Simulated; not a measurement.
# VH6O3F3 at 8 levels of theory: results, times and hardware

VH6O3F3 has 13 atoms, and is taken here as neutral and with spin multiplicity 3, which need not be its ground state. A run at the RPA@PBE/def2-TZVP level (267 basis functions) finished in 20 s, on 4 threads of an Arm Neoverse V1, building on an earlier run.

Neighbour distances: V–F 1.80 to 1.87 Å, V–O 2.12 to 2.20 Å, O–H 0.97 to 0.98 Å. Single points, computed with an electronic-structure code. Settings: def2-TZVP (267 functions); unrestricted; no search from other starts; started from an earlier run. Each one ran with 4 threads of an Arm Neoverse V1.

| Method | Energy (hartree) | Correlation energy (hartree) | Dipole (D) | Wall time | Notes |
| --- | --- | --- | --- | --- | --- |
| PBE-D4 | −1472.55884 | – | 1.64 | 8.0 s | also forces |
| r²SCAN-D4 | −1473.05511 | – | – | 17 s |  |
| HF | −1469.77897 | – | – | 27 s |  |
| HSE06-D4 | −1472.53444 | – | – | 24 s |  |
| r²SCAN0-D4 | −1472.94284 | – | – | 56 s |  |
| ωB97M-V | −1473.08433 | – | – | 1.7 min |  |
| MP2 | −1471.64951 | −1.87053 | – | 20 s | 11 frozen orbitals |
| RPA@PBE | −1472.49480 | −2.88506 | – | 20 s | 11 frozen orbitals |

No ratio to PBE-D4 is drawn for the higher levels, since the runs differ in settings.

The RPA@PBE run was launched with `dft run in.yaml --threads 4 --pin off --events-out ev --progress --plain --max-ram 8704MiB`.

Times are wall-clock times, each measured once on a host shared with other jobs, which makes it rough. The times of the program are those of a development build of December 2026. The results hold for the settings shown, and need not be converged.
